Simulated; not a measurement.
# C5H8Si: results and run times by method

C5H8Si has 14 atoms, and is taken here as neutral and with spin multiplicity 1. A run at the CCSD(T)/def2-TZVPP level (309 basis functions) needed 20 min, on 4 threads of an Arm Neoverse V1.

Neighbour distances: Si–C 1.86 to 2.30 Å, C–C 1.33 to 1.51 Å, Si–H 1.49 Å, C–H 1.08 to 1.09 Å. Single points, computed with an electronic-structure code. Each one ran with 4 threads of an Arm Neoverse V1.

| Method | Basis | Energy (hartree) | Correlation energy (hartree) | HOMO–LUMO gap (eV) | Dipole (D) | Wall time | Notes |
| --- | --- | --- | --- | --- | --- | --- | --- |
| LDA | def2-TZVPP (309 functions) | −481.86438 | – | 3.89 | – | 1.8 s |  |
| revPBE-D4 | def2-TZVPP (309 functions) | −484.78008 | – | 3.95 | – | 3.0 s |  |
| B97M-V | def2-TZVPP (309 functions) | −484.79637 | – | 4.33 | – | 14 s |  |
| r²SCAN-D4 | def2-TZVPP (309 functions) | −484.71366 | – | 4.24 | 0.63 | 7.0 s | also forces |
| HF | def2-SVPD (188 functions) | −483.26007 | – | – | 0.48 | 9.0 s | unrestricted; scalar-relativistic; also forces |
| CAM-B3LYP-D4 | def2-TZVPP (309 functions) | −484.75738 | – | 8.17 | – | 5.5 s |  |
| HSE06-D4 | def2-TZVPP (309 functions) | −484.48647 | – | 5.08 | – | 5.0 s |  |
| PBE0-D4 | def2-TZVPP (309 functions) | −484.50539 | – | 5.84 | – | 4.5 s |  |
| B2PLYP | def2-TZVPP (309 functions) | −484.55571 | – | – | – | 10 s | 10 frozen orbitals |
| MP2 | def2-QZVPP (595 functions) | −483.95520 | −0.98398 | – | – | 44 s | 10 frozen orbitals |
| RPA@PBE | def2-TZVPP (309 functions) | −484.44260 | −1.55310 | – | – | 8.0 s | 10 frozen orbitals |
| CCSD(T) | def2-TZVPP (309 functions) | −483.97565 | −1.02181 | – | – | 20 min | 10 frozen orbitals |

On like hardware and at like settings, B2PLYP/def2-TZVPP took about 5.6 times as long as LDA/def2-TZVPP, RPA@PBE/def2-TZVPP about 4.5 times and CCSD(T)/def2-TZVPP about 680 times. No ratio to LDA/def2-TZVPP is drawn for r²SCAN-D4/def2-TZVPP or MP2/def2-QZVPP, since the runs differ in settings. ⟨S²⟩ of the unrestricted determinant reaches 0.32, against 0.00 for a pure spin state.

The CCSD(T)/def2-TZVPP run was launched with `dft run in.yaml --threads 4 --pin off --events-out ev --progress --plain --max-ram 10444MiB`.

Each time is the wall time of a single run on a shared host, where other jobs can slow it. The program was a development build of December 2026, and later builds may differ in speed. Unless noted, its times include a search for a lower state from other starts. Results belong to these settings; their convergence is not shown here.
